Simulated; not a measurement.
# The cost of calculations on ZnGa2S4

The system is a crystal of composition ZnGa2S4. A run at the HSE06 level (7 atoms, 4×4×4 k mesh) finished in 72 s, on 4 threads of an Intel Xeon 6975P-C (Granite Rapids). Every run below took under five minutes.

Cell: 7 atoms, space group P-42m, edges of 5.190, 5.190 and 5.384 Å, angles of 90°, 20.72 Å³ per atom. Single points with forces and stress, computed with an electronic-structure code. Settings: no spin polarisation.
- PBE (plane waves to 420 eV with PAW; 6×6×6 mesh; also bands on a path): 5.8 s on 4 threads of an Intel Xeon 6975P-C (Granite Rapids); gap 2.06 eV, pressure 2.4 GPa, largest force 0.230 eV/Å
- r²SCAN (plane waves to 500 eV with PAW; 4×4×4 mesh): 13 s on 2 threads of an Arm Neoverse V1; gap 2.54 eV, pressure 0.0 GPa, largest force 0.000 eV/Å
- HSE06 (plane waves to 420 eV with PAW; 4×4×4 mesh; also bands on a path and fields on a grid): 72 s on 4 threads of an Intel Xeon 6975P-C (Granite Rapids); gap 3.18 eV, pressure 0.7 GPa, largest force 0.091 eV/Å
- PBE0 (plane waves to 420 eV with PAW; 4×4×4 mesh; also bands on a path and fields on a grid): 61 s on 4 threads of an Intel Xeon 6975P-C (Granite Rapids); gap 3.85 eV, pressure 0.5 GPa, largest force 0.094 eV/Å

No ratio to PBE is drawn for r²SCAN, HSE06 or PBE0, since the runs differ in hardware or settings.

Starting cell: 7 atoms, space group P-42m, edges of 5.244, 5.244 and 5.442 Å, angles of 90°, 21.37 Å³ per atom. Relaxation of cell and atoms, run with an electronic-structure code. Further output: fields on a grid. Settings: plane waves to 500 eV with PAW; a 4×4×4 k mesh; no spin polarisation. r²SCAN took 14 s on 4 threads of an Intel Xeon 6975P-C (Granite Rapids). Result: relaxed volume 20.72 Å³/atom, gap 2.54 eV.

The HSE06 run was launched with `dft run input.yaml --threads 4 --pin off --max-ram 5529MiB --backend cpu --events-out ev --progress --plain --runs-dir out`.

Each time is the wall time of a single run on a host shared with other jobs, which makes it rough. The times of the program are those of a development build of December 2026. Gaps are read on the k mesh, which can miss the band edges. The results hold for the settings shown, and need not be converged.
